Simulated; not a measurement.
# C2H7NSi at 11 levels of theory: results, times and hardware

C2H7NSi (SMILES C1C[SiH2]N1) has 11 atoms, and is taken here as neutral and with spin multiplicity 1. A run at the CCSD(T)/def2-TZVPP level (233 basis functions) took 7.6 min, on 2 threads of an Arm Neoverse V1.

Neighbour distances include: Si–N 1.71 Å, Si–C 1.88 Å, C–N 1.47 Å, C–C 1.55 Å. Single points, computed with an electronic-structure code. Hardware for each run: 2 threads of an Arm Neoverse V1.

| Method | Basis | Energy (hartree) | Correlation energy (hartree) | HOMO–LUMO gap (eV) | Dipole (D) | Wall time | Notes |
| --- | --- | --- | --- | --- | --- | --- | --- |
| BLYP-D4 | def2-TZVPP (233 functions) | −424.66815 | – | 4.59 | – | 3.1 s |  |
| revPBE-D4 | def2-TZVPP (233 functions) | −424.64555 | – | 4.64 | – | 2.9 s |  |
| B97M-V | def2-TZVPP (233 functions) | −424.64280 | – | 5.18 | – | 14 s |  |
| r²SCAN-D4 | def2-TZVPP (233 functions) | −424.61645 | – | 5.26 | 0.88 | 8.0 s | also forces |
| CAM-B3LYP-D4 | def2-TZVPP (233 functions) | −424.66540 | – | 9.10 | – | 5.5 s |  |
| HSE06-D4 | def2-TZVPP (233 functions) | −424.43173 | – | 6.01 | – | 5.5 s |  |
| PBE0-D4 | def2-TZVPP (233 functions) | −424.44679 | – | 6.78 | – | 4.6 s |  |
| PBE-QIDH | def2-TZVPP (233 functions) | −424.33778 | – | – | – | 8.5 s | 8 frozen orbitals |
| MP2 | def2-QZVPP (451 functions) | −423.98560 | −0.71992 | – | – | 32 s | 8 frozen orbitals |
| RPA@PBE | def2-TZVPP (233 functions) | −424.34597 | −1.14124 | – | – | 8.0 s | 8 frozen orbitals |
| CCSD(T) | def2-TZVPP (233 functions) | −423.99411 | −0.74417 | – | – | 7.6 min | 8 frozen orbitals |

On like hardware and at like settings, PBE-QIDH/def2-TZVPP took about 2.7 times as long as BLYP-D4/def2-TZVPP, RPA@PBE/def2-TZVPP about 2.6 times and CCSD(T)/def2-TZVPP about 150 times. No ratio to BLYP-D4/def2-TZVPP is drawn for r²SCAN-D4/def2-TZVPP or MP2/def2-QZVPP, since the runs differ in settings.

The CCSD(T)/def2-TZVPP run was launched with `dft run in.yaml --threads 2 --pin off --events-out ev --progress --plain --max-ram 4352MiB`.

Times are wall-clock times, each measured once on a host shared with other jobs, which makes it rough. The times of the program are those of a development build of December 2026. Unless noted, its times include a search for a lower state from other starts. The results hold for the settings shown, and need not be converged.
